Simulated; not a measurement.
# Ca7Mg2N6 at 2 levels of theory: results, times and hardware

The system is a crystal of composition Ca7Mg2N6. A run at the r²SCAN level (15 atoms, 5×5×5 k mesh) took 2.1 min, on 1 thread of an Arm Neoverse V2.

Cell: 15 atoms, space group C2/m, edges of 7.036, 7.036 and 6.423 Å, angles of 92°, 92° and 128.2°, 16.60 Å³ per atom. Single points with forces, stress, populations and field gradients, run with an electronic-structure code. Settings: a 5×5×5 k mesh; no spin polarisation. Each one ran with 1 thread of an Arm Neoverse V2.
- PBEsol (plane waves to 420 eV with PAW): 57 s; gap 1.15 eV, pressure −3.0 GPa, largest force 0.092 eV/Å
- r²SCAN (plane waves to 500 eV with PAW): 2.1 min; gap 1.59 eV, pressure −1.9 GPa, largest force 0.093 eV/Å

No ratio is drawn from the two times, since the runs differ in settings.

The r²SCAN run was launched with `dft run input.yaml --threads 1 --pin off --max-ram 3072MiB --backend cpu --events-out ev --progress --plain --runs-dir out`.

Each time is the wall time of a single run on a host shared with other jobs, which makes it rough. The times of the program are those of a development build of December 2026. Gaps are read on the k mesh, which can miss the band edges. The results hold for the settings shown, and need not be converged.
